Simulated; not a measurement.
What HF and r²SCAN cost for C6H3NO2

C6H3NO2 (SMILES C#Cc1cc(=O)ocn1) has 12 atoms, and is taken here as neutral and with spin multiplicity 1. A run at the r²SCAN-D4/def2-SVP level (141 basis functions) took 1.9 s, on 4 threads of an Arm Neoverse V1. Every run below took under ten seconds.

Neighbour distances: C–O 1.20 to 1.40 Å, C–N 1.27 to 1.38 Å, C–C 1.20 to 1.44 Å, C–H 1.05 to 1.08 Å. Single points, run with an electronic-structure code. Hardware for each run: 4 threads of an Arm Neoverse V1.

Method     Basis                     Energy (hartree)  Wall time  Notes
r²SCAN-D4  def2-SVP (141 functions)  −435.00118        1.9 s      no search from other starts
HF         STO-3G (48 functions)     −427.45447        0.20 s

No cost ratio is given, since the runs differ in settings.

The r²SCAN-D4/def2-SVP run was launched with:
    dft run input.yaml --threads 4 --pin off --max-ram 7830MiB --events-out events.jsonl --progress --plain --runs-dir runs

Each time is the wall time of a single run on a host shared with other jobs, which makes it rough. The times of the program are those of a development build of December 2026. Unless noted, its times include a search for a lower state from other starts. The results hold for the settings shown, and need not be converged.
